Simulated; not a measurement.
# The cost of calculations on PdN

PdN has 2 atoms, and is taken here with a charge of +1 and with spin multiplicity 5, which need not be its ground state. A run at the CCSDT(Q)/def2-TZVPP level (87 basis functions) finished in 51 s, on one NVIDIA H100 GPU and 2 threads of an AMD EPYC 7R13 (Zen 3).

Neighbour distances: Pd–N 1.80 Å. Single points, run with an electronic-structure code. Settings: def2-TZVPP (87 functions); unrestricted; core potential.

| Method | Energy (hartree) | Correlation energy (hartree) | Wall time | Hardware | Notes |
| --- | --- | --- | --- | --- | --- |
| PBE | −182.13158 | – | 9.0 s | 1 thread, AMD EPYC 7R13 (Zen 3) |  |
| r²SCAN | −182.20029 | – | 29 s | 1 thread, AMD EPYC 7R13 (Zen 3) |  |
| HF | −181.15136 | – | 3.0 s | 1 thread, AMD EPYC 7R13 (Zen 3) |  |
| B3LYP | −182.22128 | – | 2.7 s | 1 thread, AMD EPYC 7R13 (Zen 3) |  |
| PBE0 | −182.10936 | – | 2.5 s | 1 thread, AMD EPYC 7R13 (Zen 3) |  |
| ωB97M-V | −182.08893 | – | 17 s | 1 thread, AMD EPYC 7R13 (Zen 3) |  |
| B2PLYP | −181.96187 | – | 4.8 s | 1 thread, AMD EPYC 7R13 (Zen 3) | 5 frozen orbitals |
| RPA@PBE | −181.76263 | −0.67115 | 12 s | 1 thread, AMD EPYC 7R13 (Zen 3) | 5 frozen orbitals |
| CCSD(T) | −181.58687 | −0.43550 | 10 s | 1 × NVIDIA H100 + 2 threads, AMD EPYC 7R13 (Zen 3) | 5 frozen orbitals |
| CCSDT(Q) | −181.58833 | −0.43695 | 51 s | 1 × NVIDIA H100 + 2 threads, AMD EPYC 7R13 (Zen 3) | 5 frozen orbitals |

No ratio to PBE is drawn for the higher levels, because of different hardware or searches for a lower state. CCSDT(Q) lies 1.46 millihartree below CCSD(T).

The CCSDT(Q) run was launched with `dft run in.yaml --threads 2 --pin off --events-out ev --progress --plain --max-ram 24576MiB --backend cuda --devices 0, --max-vram 18GiB`.

Each time is the wall time of a single run on a shared host, where other jobs can slow it. Other jobs may have used the GPU too. The program was a development build of December 2026, and later builds may differ in speed. Unless noted, its times include a search for a lower state from other starts. Results belong to these settings; their convergence is not shown here.
